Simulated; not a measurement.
# How long does HSE06 take for W24SbSe47?

The system is a supercell of composition W24SbSe47. A run at the HSE06 level (72 atoms, 1×1×1 shifted k mesh) took 2.1 min, on one NVIDIA H100 GPU and 4 threads of an AMD EPYC 7R13 (Zen 3), building on an earlier run.

Cell: 72 atoms, edges of 11.258, 11.258 and 12.826 Å, angles of 90°, 90° and 120°, 19.55 Å³ per atom. Single points with forces, run with an electronic-structure code. Settings: spin-polarised; total moment held. Hardware for each run: one NVIDIA H100 GPU and 4 threads of an AMD EPYC 7R13 (Zen 3).

| Method | Basis | k mesh | Gap (eV) | Largest force (eV/Å) | Net moment (μB) | Wall time | Notes |
| --- | --- | --- | --- | --- | --- | --- | --- |
| PBE | PAW (an earlier set), 420 eV | 2×2×2 shifted | 0.02 | 0.136 | 1.00 | 44 s | started from an earlier run; also populations, field gradients and analysis of states |
| r²SCAN | PAW (an earlier set), 500 eV | 2×2×2 shifted | 0.08 | 0.391 | 1.00 | 34 s |  |
| HSE06 | PAW (an earlier set), 420 eV | 1×1×1 shifted | – | 0.589 | – | 2.1 min | started from an earlier run; also populations, field gradients and analysis of states |

No ratio to PBE is drawn for r²SCAN or HSE06, since the runs differ in settings. At one k point in this cell, the results of HSE06 may be off.

Each time is the wall time of a single run on a host shared with other jobs, which makes it rough. Other jobs may have used the GPU too. The program was a development build of December 2026, and later builds may differ in speed. With spin, its times can include a search for a lower state. Gaps lie between the cell's highest filled and lowest empty level on the k mesh. Results belong to these settings; their convergence is not shown here.
